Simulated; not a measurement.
# How long does HSE06 take for B31P33?

The system is a supercell of composition B31P33 with a charge of −2 per cell. A run at the HSE06 level (64 atoms, 1×1×1 shifted k mesh) took 4.0 min, on 7 threads of an Arm Neoverse V2.

Cell: 64 atoms, edges of 9.040 Å, angles of 90°, 11.54 Å³ per atom. Single point with forces, populations and analysis of states, computed with an electronic-structure code. Settings: plane waves to 420 eV with PAW; a 1×1×1 shifted k mesh; spin-polarised; symmetry off. HSE06 took 4.0 min on 7 threads of an Arm Neoverse V2. Result: largest force 0.238 eV/Å.

At one k point in this cell, the results of HSE06 may be off.

Starting cell: 64 atoms, edges of 9.040 Å, angles of 90°, 11.54 Å³ per atom. Its atoms' positions may differ from those above. Relaxation of the atoms, computed with an electronic-structure code. Further output: populations. Settings: plane waves to 420 eV with PAW; a 1×1×1 shifted k mesh; no spin polarisation; symmetry off. PBEsol took 36 s on 7 threads of an Arm Neoverse V2. Result: gap 0.12 eV.

The HSE06 run was launched with `dft run in.yaml --threads 7 --pin off --max-ram 13300MiB --runs-dir r --events-out ev --progress --plain`.

Times are wall-clock times, each measured once on a host shared with other jobs, which makes it rough. The program was a development build of December 2026, and later builds may differ in speed. With spin, its times can include a search for a lower state. Gaps lie between the cell's highest filled and lowest empty level on the k mesh. Results belong to these settings; their convergence is not shown here.
